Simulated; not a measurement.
Timings for AlN2H3S: HF and r²SCAN

AlN2H3S (SMILES [NH]1N[S][AlH]1) has 7 atoms, and is taken here as neutral and with spin multiplicity 1. A run at the r²SCAN-D4/def2-SVP level (79 basis functions) finished in 1.2 s, on 2 threads of an Arm Neoverse V2. Every run below took under ten seconds.

Neighbour distances include: Al–S 2.21 Å, N–S 1.76 Å, Al–N 1.78 Å, N–N 1.47 Å. Single points, computed with an electronic-structure code. Hardware for each run: 2 threads of an Arm Neoverse V2.

Method     Basis                    Energy (hartree)  Wall time  Notes
r²SCAN-D4  def2-SVP (79 functions)  −751.50746        1.2 s      no search from other starts
HF         STO-3G (31 functions)    −741.41150        0.08 s

No ratio is drawn from the two times, since the runs differ in settings.

The r²SCAN-D4/def2-SVP run was launched with:
    dft run input.yaml --threads 2 --pin off --max-ram 4350MiB --events-out events.jsonl --progress --plain --runs-dir runs

Each time is the wall time of a single run on a shared host, where other jobs can slow it. The program was a development build of December 2026, and later builds may differ in speed. Unless noted, its times include a search for a lower state from other starts. The results hold for the settings shown, and need not be converged.
